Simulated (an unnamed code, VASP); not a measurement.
# CaPd: results and run times by method

The system is a crystal of composition CaPd. A run at the PBE0 level (2 atoms, 4×4×4 k mesh) needed 6.3 min in VASP, with 1 MPI rank on an AMD EPYC 7R13 (Zen 3).

Cell: 2 atoms, space group Pm-3m, edges of 3.506 Å, angles of 90°, 21.54 Å³ per atom. Single points, run with VASP 6.6.1. Settings: no spin polarisation.
- PBE+U (plane waves to 500 eV with PAW (Ca_sv, Pd); 4×4×4 mesh; U = 3.6 eV on Pd): 4.0 s with 1 MPI rank on an Intel Xeon 6975P-C (Granite Rapids); no gap, pressure 2.4 GPa
- r²SCAN (plane waves to 520 eV with PAW (Ca_sv, Pd); 6×6×6 mesh): 29 s with 1 MPI rank on an Intel Xeon 6975P-C (Granite Rapids); no gap, pressure 0.8 GPa
- PBE0 (plane waves to 400 eV with PAW (Ca_sv, Pd); 4×4×4 mesh): 6.3 min with 1 MPI rank on an AMD EPYC 7R13 (Zen 3); no gap, pressure 3.3 GPa

No ratio to PBE+U is drawn for r²SCAN or PBE0, since the runs differ in hardware or settings. The times of r²SCAN and PBE0 include a first step with PBE, which took 5.1 s and 6.3 s.

The starting cell is the same as above. Relaxations of cell and atoms, run with the unnamed code. Settings: a 16×16×16 k mesh; no spin polarisation.
- PBE (plane waves to 420 eV with PAW; also fields on a grid): relaxed volume 22.11 Å³/atom, no gap
- r²SCAN (plane waves to 500 eV with PAW): relaxed volume 21.49 Å³/atom, no gap

Each step of the PBE0 run was launched with `mpirun -np 1 vasp_std > vasp.out`.

Each time is the wall time of a single run on a host shared with other jobs, which makes it rough. The results hold for the settings shown, and need not be converged.
